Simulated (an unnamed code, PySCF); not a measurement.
# C6H14S2: results and run times by method

C6H14S2 (SMILES CCCSSCCC) has 22 atoms, and is taken here as neutral and with spin multiplicity 1. A run at the CCSD(T)/def2-TZVPP level (466 basis functions) needed 25 s in the unnamed code, on one NVIDIA H100 GPU and 4 threads of an AMD EPYC 7R13 (Zen 3).

Neighbour distances: S–S 2.03 Å, C–S 1.81 to 1.82 Å, C–C 1.51 to 1.52 Å, C–H 1.09 to 1.10 Å. Single points, computed with the unnamed code. Each run used one NVIDIA H100 GPU and 4 threads of an AMD EPYC 7R13 (Zen 3).

| Method | Basis | Energy (hartree) | Correlation energy (hartree) | HOMO–LUMO gap (eV) | Dipole (D) | Wall time | Notes |
| --- | --- | --- | --- | --- | --- | --- | --- |
| LDA | def2-TZVPP (466 functions) | −1028.58822 | – | 4.27 | – | 8.0 s |  |
| revPBE-D4 | def2-TZVPP (466 functions) | −1033.42150 | – | 4.43 | – | 7.0 s |  |
| B97M-V | def2-TZVPP (466 functions) | −1033.38896 | – | 5.03 | – | 6.5 s |  |
| r²SCAN-D4 | def2-TZVPP (466 functions) | −1033.38306 | – | 4.84 | 2.16 | 9.1 s | also forces |
| HSE06-D4 | def2-TZVPP (466 functions) | −1032.99789 | – | 5.79 | – | 4.6 s |  |
| LC-ωPBE | def2-TZVPP (466 functions) | −1033.21072 | – | 11.58 | – | 6.0 s |  |
| PBE0-D4 | def2-TZVPP (466 functions) | −1033.02893 | – | 6.57 | – | 8.0 s |  |
| B2PLYP | def2-TZVPP (466 functions) | −1033.09401 | – | – | – | 9.0 s | 16 frozen orbitals |
| MP2 | def2-QZVPP (902 functions) | −1032.08339 | −1.50666 | – | – | 9.0 s | 16 frozen orbitals |
| RPA@PBE | def2-TZVPP (466 functions) | −1032.83083 | −2.37445 | – | – | 14 s | 16 frozen orbitals |
| CCSD(T) | def2-TZVPP (466 functions) | −1032.10853 | −1.56556 | – | – | 25 s | 16 frozen orbitals |

No ratio to LDA/def2-TZVPP is drawn for the higher levels, because of different settings or a GPU on a shared host. A busy host probably lengthened several of these runs.

Neighbour distances: S–S 2.03 Å, C–S 1.81 to 1.82 Å, C–C 1.51 to 1.52 Å, C–H 1.09 to 1.10 Å. Single points, computed with PySCF 2.14.0. Settings: def2-SVP (190 functions). Each run used 1 thread of an Intel Xeon at 2.7 GHz.

| Method | Energy (hartree) | HOMO–LUMO gap (eV) | Dipole (D) | Notes |
| --- | --- | --- | --- | --- |
| PBE | −1032.35247 | 4.53 | 2.04 |  |
| PBE0 | −1032.47352 | 6.77 | 2.17 |  |
| B2PLYP | −1032.46015 | – | – | 16 frozen orbitals |

The CCSD(T)/def2-TZVPP run was launched with `dft run in.yaml --threads 4 --pin off --events-out ev --progress --plain --max-ram 66560MiB --backend cuda --devices 0, --max-vram 37GiB`.

Each time is the wall time of a single run on a host shared with other jobs, which makes it rough. Other jobs may have used the GPU too. The times of the unnamed code are those of a development build of December 2026. Unless noted, its times include a search for a lower state from other starts. Results belong to these settings; their convergence is not shown here.
